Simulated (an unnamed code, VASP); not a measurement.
# Timings for Al3BAs4: r²SCAN

The system is a crystal of composition Al3BAs4. A relaxation of cell and atoms at the r²SCAN level (8 atoms, 4×8×4 k mesh) took 11 min in VASP, with 4 MPI ranks on a virtual AMD Turin.

Starting cell: 8 atoms, space group Pm, edges of 6.362, 3.830 and 6.723 Å, angles of 90°, 20.48 Å³ per atom. Relaxation of cell and atoms, run with VASP 6.6.1. Settings: plane waves to 600 eV with PAW (Al, As, B); a 4×8×4 k mesh; no spin polarisation. r²SCAN took 11 min with 4 MPI ranks on a virtual AMD Turin. Result: relaxed volume 20.48 Å³/atom, gap 0.87 eV.

The time of r²SCAN includes a first step with PBE, which took 68 s. A busy host probably lengthened the run of r²SCAN.

Starting cell: 8 atoms, space group Pm, edges of 5.675, 3.522 and 6.097 Å, angles of 90°, 15.23 Å³ per atom. Relaxation of cell and atoms, run with the unnamed code. Settings: plane waves to 420 eV with PAW; a 4×6×4 k mesh; no spin polarisation; PBEsol. Result: relaxed volume 20.34 Å³/atom, gap 0.48 eV.

Each step of the r²SCAN run was launched with `mpirun -np 4 vasp_std > vasp.out`.

Each time is the wall time of a single run on a shared host, where other jobs can slow it. The unnamed code was a development build of December 2026. Gaps are read on the k mesh, which can miss the band edges. Results belong to these settings; their convergence is not shown here.
